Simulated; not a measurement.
# How long does HSE06 take for Mo31SiS63?

The system is a supercell of composition Mo31SiS63 with a charge of +2 per cell. A run at the HSE06 level (95 atoms, 1×1×1 shifted k mesh) took 39 s, on one NVIDIA H100 GPU and 4 threads of an AMD EPYC 7R13 (Zen 3).

Cell: 95 atoms, edges of 12.489, 12.489 and 12.083 Å, angles of 90°, 90° and 120°, 17.18 Å³ per atom. Single points with forces, run with an electronic-structure code. Settings: a 1×1×1 shifted k mesh; no spin polarisation. Hardware for each run: one NVIDIA H100 GPU and 4 threads of an AMD EPYC 7R13 (Zen 3).
- r²SCAN (plane waves to 500 eV with PAW (an earlier set)): 5.3 s; gap 0.12 eV, largest force 0.231 eV/Å
- HSE06 (plane waves to 420 eV with PAW (an earlier set)): 39 s; largest force 0.578 eV/Å

No cost ratio is given, since the runs differ in settings. At one k point in this cell, the results of HSE06 may be off.

Times are wall-clock times, each measured once on a shared host, where other jobs can slow it. Other jobs may have used the GPU too. The times of the program are those of a development build of December 2026. Gaps lie between the cell's highest filled and lowest empty level on the k mesh. Results belong to these settings; their convergence is not shown here.
